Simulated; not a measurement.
# CHBFI at 6 levels of theory: results, times and hardware

CHBFI (SMILES FC=BI) has 5 atoms, and is taken here as neutral and with spin multiplicity 1. A run at the CCSD(T)/def2-TZVPP level (157 basis functions) needed 57 s, on 2 threads of an Arm Neoverse V2. Every run below took under a minute.

Neighbour distances: B–I 2.03 Å, C–F 1.35 Å, B–C 1.40 Å, C–H 1.09 Å. Single points, computed with an electronic-structure code. Settings: def2-TZVPP (157 functions); core potential. Each one ran with 2 threads of an Arm Neoverse V2.
- PBE-D4: 1.6 s; energy −460.92014 hartree
- r²SCAN-D4: 3.7 s; energy −461.14470 hartree
- B3LYP-D4: 2.3 s; energy −461.21682 hartree
- PBE0-D4: 2.3 s; energy −460.94783 hartree, HOMO–LUMO gap 3.91 eV
- ωB97M-V: 7.5 s; energy −461.04256 hartree
- CCSD(T) (7 frozen orbitals): 57 s; energy −460.23559 hartree, correlation energy −1.00336 hartree

At the same numerical settings on the same kind of machine, r²SCAN-D4 took about 2.2 times as long as PBE-D4, ωB97M-V about 4.6 times and CCSD(T) about 35 times.

The CCSD(T) run was launched with `dft run in.yaml --threads 2 --pin off --events-out ev --progress --plain --max-ram 4352MiB`.

Times are wall-clock times, each measured once on a shared host, where other jobs can slow it. The times of the program are those of a development build of December 2026. Unless noted, its times include a search for a lower state from other starts. Results belong to these settings; their convergence is not shown here.
